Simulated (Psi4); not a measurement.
# C3H2N: results and run times by method

C3H2N has 6 atoms, and is taken here with a charge of −1 and with spin multiplicity 1. A run at the MP2/aug-cc-pVDZ level (110 basis functions) took 14 s in Psi4, on 1 thread of an Intel Xeon Platinum 8259CL (Cascade Lake).

Neighbour distances: C–N 1.23 Å, C–C 1.20 to 1.42 Å, C–H 1.05 to 1.10 Å. Single points, computed with Psi4 1.11. Settings: aug-cc-pVDZ (110 functions).

| Method | Energy (hartree) | Correlation energy (hartree) | HOMO–LUMO gap (eV) | Wall time | Hardware | Notes |
| --- | --- | --- | --- | --- | --- | --- |
| PBE | −169.96339 | – | 0.63 | 36 s | 1 thread, Intel Xeon Platinum 8488C (Sapphire Rapids) | also forces |
| SVWN5 | −168.65816 | – | 0.80 | 28 s | 1 thread, Intel Xeon Platinum 8488C (Sapphire Rapids) | also forces |
| TPSS | −170.20401 | – | 0.64 | 79 s | 1 thread, Intel Xeon Platinum 8488C (Sapphire Rapids) | also forces |
| HF | −169.09974 | – | 5.83 | 7.2 s | 1 thread, Intel Xeon Platinum 8259CL (Cascade Lake) |  |
| ωB97M-V | −170.11199 | – | 4.40 | 3.4 min | 1 thread, Intel Xeon Platinum 8259CL (Cascade Lake) |  |
| B2PLYP | −170.00407 | – | – | 34 s | 1 thread, Intel Xeon Platinum 8259CL (Cascade Lake) | 4 frozen orbitals; density fitting for correlation |
| MP2 | −169.66385 | −0.56412 | – | 14 s | 1 thread, Intel Xeon Platinum 8259CL (Cascade Lake) | 4 frozen orbitals |

At the same numerical settings on the same kind of machine, TPSS took about 2.8 times as long as SVWN5. No ratio to SVWN5 is drawn for ωB97M-V, B2PLYP or MP2, since the runs differ in hardware and settings. The highest filled level lies above zero in at least one run, where the extra charge is then held only by the finite basis.

The MP2 run was launched with `python c3h2n_ase.py`.

Each time is the wall time of a single run on a shared host, where other jobs can slow it. The results hold for the settings shown, and need not be converged.
